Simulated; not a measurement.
# How long does CCSD(T) take for CHBLiOS?

CHBLiOS (SMILES [Li][B]=C1[OH+]S1) has 6 atoms, and is taken here with a charge of +1 and with spin multiplicity 1. A run at the CCSD(T)/def2-TZVPP level (168 basis functions) finished in 36 s, on 2 threads of an Arm Neoverse V2.

Neighbour distances include: S–O 1.78 Å, C–S 1.72 Å, C–O 1.48 Å, B–C 1.43 Å. Single points, run with an electronic-structure code. Settings: def2-TZVPP (168 functions). Hardware for each run: 2 threads of an Arm Neoverse V2.

| Method | Energy (hartree) | Correlation energy (hartree) | HOMO–LUMO gap (eV) | Wall time | Notes |
| --- | --- | --- | --- | --- | --- |
| PBE-D4 | −543.76966 | – | – | 2.8 s |  |
| r²SCAN-D4 | −544.00835 | – | – | 4.3 s |  |
| B3LYP-D4 | −544.15078 | – | – | 2.7 s |  |
| PBE0-D4 | −543.80076 | – | 2.79 | 2.4 s |  |
| ωB97M-V | −544.05344 | – | – | 9.0 s |  |
| CCSD(T) | −543.35218 | −0.73156 | – | 36 s | 8 frozen orbitals |

With matching settings and hardware, r²SCAN-D4 took about 1.5 times as long as PBE-D4, ωB97M-V about 3.3 times and CCSD(T) about 13 times.

The CCSD(T) run was launched with `dft run in.yaml --threads 2 --pin off --events-out ev --progress --plain --max-ram 4352MiB`.

Times are wall-clock times, each measured once on a shared host, where other jobs can slow it. The program was a development build of December 2026, and later builds may differ in speed. Unless noted, its times include a search for a lower state from other starts. The results hold for the settings shown, and need not be converged.
